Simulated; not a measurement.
# What HF and r²SCAN cost for BGeSiH5

BGeSiH5 (SMILES [BH2][Ge][SiH3]) has 8 atoms, and is taken here as neutral and with spin multiplicity 3, which need not be its ground state. A run at the r²SCAN-D4/def2-SVP level (89 basis functions) took 2.4 s, on 2 threads of an Arm Neoverse V2. Every run below took under ten seconds.

Neighbour distances: Ge–Si 2.38 Å, B–Ge 1.98 Å, Si–H 1.47 Å, B–H 1.17 Å. Single points, computed with an electronic-structure code. Settings: unrestricted. Each run used 2 threads of an Arm Neoverse V2.

| Method | Basis | Energy (hartree) | Wall time | Notes |
| --- | --- | --- | --- | --- |
| r²SCAN-D4 | def2-SVP (89 functions) | −2393.83640 | 2.4 s | no search from other starts |
| HF | STO-3G (37 functions) | −2364.57343 | 0.18 s |  |

No cost ratio is given, since the runs differ in settings.

The r²SCAN-D4/def2-SVP run was launched with `dft run input.yaml --threads 2 --pin off --max-ram 4350MiB --events-out events.jsonl --progress --plain --runs-dir runs`.

Each time is the wall time of a single run on a host shared with other jobs, which makes it rough. The program was a development build of December 2026, and later builds may differ in speed. Unless noted, its times include a search for a lower state from other starts. The results hold for the settings shown, and need not be converged.
